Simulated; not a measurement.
C5H4BrNS at 3 levels of theory: results, times and hardware

C5H4BrNS (SMILES C=Cc1ncc(Br)s1) has 12 atoms, and is taken here as neutral and with spin multiplicity 1. A run at the CCSD(T)/def2-SVP level (154 basis functions) took 2.1 min, on 2 threads of an Arm Neoverse V1. Every run below took under five minutes.

Neighbour distances include: C–Br 1.87 Å, C–S 1.74 to 1.78 Å, C–N 1.32 to 1.36 Å, C–C 1.35 to 1.45 Å. Single points, run with an electronic-structure code. Each run used 2 threads of an Arm Neoverse V1.

Method   Basis                       Energy (hartree)  Correlation energy (hartree)  Wall time  Notes
MP2      def2-TZVPP (332 functions)  −3217.55659       −1.44105                      33 s       20 frozen orbitals
CCSD(T)  def2-SVP (154 functions)    −3216.65068       −1.26723                      2.1 min    20 frozen orbitals

No ratio is drawn from the two times, since the runs differ in settings.

Another geometry was used too. Neighbour distances include: C–Br 1.87 Å, C–S 1.73 to 1.76 Å, C–N 1.29 to 1.34 Å, C–C 1.33 to 1.44 Å. Single point, run with an electronic-structure code. Settings: def2-SVP (154 functions); no search from other starts. r²SCAN-D4 took 6.0 s on 2 threads of an Arm Neoverse V1. Result: energy −3219.21505 hartree, HOMO–LUMO gap 3.37 eV.

The CCSD(T)/def2-SVP run was launched with:
    dft run input.yaml --threads 2 --pin off --max-ram 5220MiB --events-out events.jsonl --progress --plain --runs-dir runs

Each time is the wall time of a single run on a host shared with other jobs, which makes it rough. The times of the program are those of a development build of December 2026. Unless noted, its times include a search for a lower state from other starts. Results belong to these settings; their convergence is not shown here.
